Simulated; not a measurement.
# How long does CCSD(T) take for C8H4O3?

C8H4O3 (SMILES O=C1OC(=O)c2ccccc21) has 15 atoms, and is taken here as neutral and with spin multiplicity 1. A run at the CCSD(T)/def2-TZVPP level (397 basis functions) needed 23 s, on one NVIDIA H100 GPU and 2 threads of an AMD EPYC 7R13 (Zen 3). Every run below took under a minute.

Neighbour distances: C–O 1.19 to 1.38 Å, C–C 1.38 to 1.48 Å, C–H 1.08 Å. Single points, computed with an electronic-structure code. Hardware for each run: one NVIDIA H100 GPU and 2 threads of an AMD EPYC 7R13 (Zen 3).

| Method | Basis | Energy (hartree) | Correlation energy (hartree) | HOMO–LUMO gap (eV) | Dipole (D) | Wall time | Notes |
| --- | --- | --- | --- | --- | --- | --- | --- |
| LDA | def2-TZVPP (397 functions) | −528.79740 | – | 3.24 | – | 3.7 s |  |
| BLYP-D4 | def2-TZVPP (397 functions) | −533.06947 | – | 3.35 | – | 4.0 s |  |
| B97M-V | def2-TZVPP (397 functions) | −533.12631 | – | 3.99 | – | 4.5 s |  |
| r²SCAN-D4 | def2-TZVPP (397 functions) | −532.89648 | – | 3.73 | 5.68 | 6.0 s | also forces |
| HSE06-D4 | def2-TZVPP (397 functions) | −532.55708 | – | 5.05 | – | 4.1 s |  |
| PBE0-D4 | def2-TZVPP (397 functions) | −532.58403 | – | 5.83 | – | 2.6 s |  |
| r²SCAN0-D4 | def2-TZVPP (397 functions) | −532.81841 | – | 6.04 | – | 4.1 s |  |
| PBE-QIDH | def2-TZVPP (397 functions) | −532.47727 | – | – | – | 4.3 s | 11 frozen orbitals |
| MP2 | def2-QZVPP (747 functions) | −532.15470 | −2.03084 | – | – | 7.0 s | 11 frozen orbitals |
| RPA@PBE | def2-TZVPP (397 functions) | −532.88467 | −2.89928 | – | – | 7.0 s | 11 frozen orbitals |
| CCSD(T) | def2-TZVPP (397 functions) | −532.10448 | −2.00246 | – | – | 23 s | 11 frozen orbitals |

No ratio to LDA/def2-TZVPP is drawn for the higher levels, because of different settings or a GPU on a shared host.

The CCSD(T)/def2-TZVPP run was launched with `dft run in.yaml --threads 2 --pin off --events-out ev --progress --plain --max-ram 32768MiB --backend cuda --devices 0, --max-vram 18GiB`.

Each time is the wall time of a single run on a host shared with other jobs, which makes it rough. Other jobs may have used the GPU too. The times of the program are those of a development build of December 2026. Unless noted, its times include a search for a lower state from other starts. The results hold for the settings shown, and need not be converged.
